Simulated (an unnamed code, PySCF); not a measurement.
# How long does CCSD(T) take for C5H11NO?

C5H11NO (SMILES CCN(C)C(C)=O) has 18 atoms, and is taken here as neutral and with spin multiplicity 1. A run at the CCSD(T)/def2-SVP level (153 basis functions) finished in 50 s in the unnamed code, on 4 threads of an Arm Neoverse V1.

Neighbour distances: C–O 1.22 Å, C–N 1.37 to 1.45 Å, C–C 1.51 to 1.52 Å, C–H 1.09 to 1.10 Å. Single points, computed with the unnamed code. Hardware for each run: 4 threads of an Arm Neoverse V1.

| Method | Basis | Energy (hartree) | Correlation energy (hartree) | Wall time | Notes |
| --- | --- | --- | --- | --- | --- |
| MP2 | def2-TZVPP (371 functions) | −326.49317 | −1.30017 | 12 s | 7 frozen orbitals |
| CCSD(T) | def2-SVP (153 functions) | −325.98828 | −1.15981 | 50 s | 7 frozen orbitals |

No ratio is drawn from the two times, since the runs differ in settings.

Another geometry was used too. Neighbour distances: C–O 1.22 Å, C–N 1.36 to 1.45 Å, C–C 1.51 to 1.53 Å, C–H 1.09 to 1.10 Å. NMR calculation, computed with PySCF 2.14.0 (with in-house routines). Settings: ANO-RCC-VDZP (153 functions); density fitting; LC-ωPBE. Result: mean C shielding 137.8 ppm, mean H shielding 29.65 ppm, HOMO–LUMO gap 11.25 eV.

Neighbour distances: C–O 1.22 Å, C–N 1.36 to 1.45 Å, C–C 1.51 to 1.53 Å, C–H 1.09 to 1.10 Å. Single point, run with the unnamed code. Settings: def2-SVP (153 functions); no search from other starts. r²SCAN-D4 took 2.1 s on 4 threads of an Arm Neoverse V1. Result: energy −326.71293 hartree.

The CCSD(T)/def2-SVP run was launched with `dft run input.yaml --threads 4 --pin off --max-ram 8700MiB --events-out events.jsonl --progress --plain --runs-dir runs`.

Each time is the wall time of a single run on a host shared with other jobs, which makes it rough. The times of the unnamed code are those of a development build of December 2026. Unless noted, its times include a search for a lower state from other starts. Results belong to these settings; their convergence is not shown here.
